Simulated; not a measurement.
# How long does r²SCAN take for AlGeH2Cl2?

AlGeH2Cl2 has 6 atoms, and is taken here as neutral and with spin multiplicity 2. A run at the r²SCAN-D4/def2-SVP level (96 basis functions) took 1.9 s, on 2 threads of an Intel Xeon Gold 6455B (Sapphire Rapids). Every run below took under ten seconds.

Neighbour distances: Ge–Cl 2.55 Å, Al–Ge 2.39 Å, Al–Cl 2.04 to 2.23 Å. No bond of normal length joins AlGeCl2, H and H, which come within 0.83 Å. Single points, computed with an electronic-structure code. Settings: unrestricted. Hardware for each run: 2 threads of an Intel Xeon Gold 6455B (Sapphire Rapids).

| Method | Basis | Energy (hartree) | Wall time | Notes |
| --- | --- | --- | --- | --- |
| r²SCAN-D4 | def2-SVP (96 functions) | −3240.37735 | 1.9 s | no search from other starts |
| HF | STO-3G (47 functions) | −3201.13040 | 0.42 s |  |

No cost ratio is given, since the runs differ in settings.

The r²SCAN-D4/def2-SVP run was launched with `dft run input.yaml --threads 2 --pin off --max-ram 4350MiB --events-out events.jsonl --progress --plain --runs-dir runs`.

Each time is the wall time of a single run on a host shared with other jobs, which makes it rough. The program was a development build of December 2026, and later builds may differ in speed. Unless noted, its times include a search for a lower state from other starts. Results belong to these settings; their convergence is not shown here.
